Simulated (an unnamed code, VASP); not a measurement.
# Timings for Al47O72: HSE06

The system is a supercell of composition Al47O72 with a charge of −1 per cell. A run at the HSE06 level (119 atoms, 1×1×1 shifted k mesh) took 4.0 min in the unnamed code, on one NVIDIA H100 GPU and 4 threads of an AMD EPYC 7R13 (Zen 3).

Cell: 119 atoms, edges of 9.548, 9.548 and 13.014 Å, angles of 90°, 90° and 120°, 8.63 Å³ per atom. Single point with forces, populations and analysis of states, run with the unnamed code. Settings: plane waves to 420 eV with PAW; a 1×1×1 shifted k mesh; spin-polarised; symmetry off. HSE06 took 4.0 min on one NVIDIA H100 GPU and 4 threads of an AMD EPYC 7R13 (Zen 3). Result: gap 0.51 eV, largest force 1.040 eV/Å, net moment 2.00 μB.

At one k point in this cell, the results of HSE06 may be off. The forces show that the atoms are well away from equilibrium.

Cell: 119 atoms, edges of 9.548, 9.548 and 13.014 Å, angles of 90°, 90° and 120°, 8.63 Å³ per atom. Its atoms' positions may differ from those above. Single point with forces and stress, run with VASP 6.6.1. Settings: plane waves to 520 eV with PAW (Al, O); a 1×1×1 shifted k mesh; no spin polarisation; symmetry off; PBEsol with 1 MPI rank on an Intel Xeon 6975P-C (Granite Rapids). Result: largest force 0.076 eV/Å.

The HSE06 run was launched with `dft run in.yaml --threads 4 --pin off --max-ram 61750MiB --runs-dir r --events-out ev --progress --plain --backend cuda --devices 0, --max-vram 37GiB`.

Each time is the wall time of a single run on a shared host, where other jobs can slow it. Other jobs may have used the GPU too. The times of the unnamed code are those of a development build of December 2026. With spin, its times can include a search for a lower state. Gaps lie between the cell's highest filled and lowest empty level on the k mesh. The 1×1×1 mesh is coarse, and a denser one would cost more. Results belong to these settings; their convergence is not shown here.
